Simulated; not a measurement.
# The cost of calculations on Si3H3F

Si3H3F has 7 atoms, and is taken here as neutral and with spin multiplicity 1. A run at the r²SCAN-D4/def2-SVP level (83 basis functions) took 2.0 s, on 2 threads of an Intel Xeon Platinum 8259CL (Cascade Lake). Every run below took under ten seconds.

Neighbour distances: Si–Si 2.30 Å, Si–F 1.67 Å, Si–H 1.50 to 1.51 Å. Single points, computed with an electronic-structure code. Hardware for each run: 2 threads of an Intel Xeon Platinum 8259CL (Cascade Lake).

| Method | Basis | Energy (hartree) | HOMO–LUMO gap (eV) | Wall time | Notes |
| --- | --- | --- | --- | --- | --- |
| r²SCAN-D4 | def2-SVP (83 functions) | −969.56220 | 1.16 | 2.0 s | no search from other starts |
| HF | STO-3G (35 functions) | −956.48561 | – | 0.32 s |  |

No ratio is drawn from the two times, since the runs differ in settings.

The r²SCAN-D4/def2-SVP run was launched with `dft run input.yaml --threads 2 --pin off --max-ram 4350MiB --events-out events.jsonl --progress --plain --runs-dir runs`.

Each time is the wall time of a single run on a shared host, where other jobs can slow it. The times of the program are those of a development build of December 2026. Unless noted, its times include a search for a lower state from other starts. The results hold for the settings shown, and need not be converged.
